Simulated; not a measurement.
# Timings for LiSi2H4: HF and r²SCAN

LiSi2H4 has 7 atoms, and is taken here with a charge of +1 and with spin multiplicity 1. A run at the r²SCAN-D4/def2-SVP level (65 basis functions) finished in 2.2 s, on 1 thread of an Arm Neoverse V1. Every run below took under ten seconds.

Neighbour distances: Si–Si 2.28 Å, Si–H 1.47 to 1.50 Å, Li–H 1.45 Å. No bond of normal length joins LiH and Si2H3, which come within 2.36 Å. Single points, run with an electronic-structure code. Each one ran with 1 thread of an Arm Neoverse V1.

| Method | Basis | Energy (hartree) | Wall time | Notes |
| --- | --- | --- | --- | --- |
| r²SCAN-D4 | def2-SVP (65 functions) | −588.29197 | 2.2 s | no search from other starts |
| HF | STO-3G (27 functions) | −580.58822 | 0.12 s |  |

No cost ratio is given, since the runs differ in settings.

The r²SCAN-D4/def2-SVP run was launched with `dft run input.yaml --threads 1 --pin off --max-ram 2610MiB --events-out events.jsonl --progress --plain --runs-dir runs`.

Each time is the wall time of a single run on a shared host, where other jobs can slow it. The times of the program are those of a development build of December 2026. Unless noted, its times include a search for a lower state from other starts. The results hold for the settings shown, and need not be converged.
